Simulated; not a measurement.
# What PBE and HSE06 cost for La3AlN4

The system is a crystal of composition La3AlN4. A run at the HSE06 level (8 atoms, 4×4×4 k mesh) took 3.8 min, on 4 threads of an Arm Neoverse V2.

Cell: 8 atoms, space group Cm, edges of 6.723, 6.723 and 6.429 Å, angles of 111.9°, 111.9° and 32.7°, 18.05 Å³ per atom. Single points with forces, stress and bands on a path, run with an electronic-structure code. Settings: no spin polarisation. Hardware for each run: 4 threads of an Arm Neoverse V2.

| Method | Basis | k mesh | Gap (eV) | Pressure (GPa) | Largest force (eV/Å) | Wall time | Notes |
| --- | --- | --- | --- | --- | --- | --- | --- |
| PBE | PAW, 420 eV | 8×8×4 | 0.57 | 1.1 | 0.212 | 16 s |  |
| r²SCAN | PAW, 500 eV | 8×8×4 | 0.86 | 0.0 | 0.006 | 30 s | also fields on a grid |
| HSE06 | PAW, 420 eV | 4×4×4 | 1.46 | −0.9 | 0.255 | 3.8 min |  |
| PBE0 | PAW, 420 eV | 4×4×4 | 2.13 | −0.8 | 0.256 | 3.9 min |  |

No ratio to PBE is drawn for r²SCAN, HSE06 or PBE0, since the runs differ in settings.

Starting cell: 8 atoms, space group Cm, edges of 6.756, 6.756 and 6.466 Å, angles of 112.6°, 112.6° and 32.8°, 18.33 Å³ per atom. Relaxation of cell and atoms, computed with an electronic-structure code. Settings: plane waves to 500 eV with PAW; a 6×6×4 k mesh; no spin polarisation. r²SCAN took 95 s on 4 threads of an Arm Neoverse V2. Result: relaxed volume 18.05 Å³/atom, gap 0.86 eV.

The HSE06 run was launched with `dft run input.yaml --threads 4 --pin off --max-ram 6451MiB --backend cpu --events-out ev --progress --plain --runs-dir out`.

Times are wall-clock times, each measured once on a host shared with other jobs, which makes it rough. The program was a development build of December 2026, and later builds may differ in speed. Gaps are read on the k mesh, which can miss the band edges. Results belong to these settings; their convergence is not shown here.
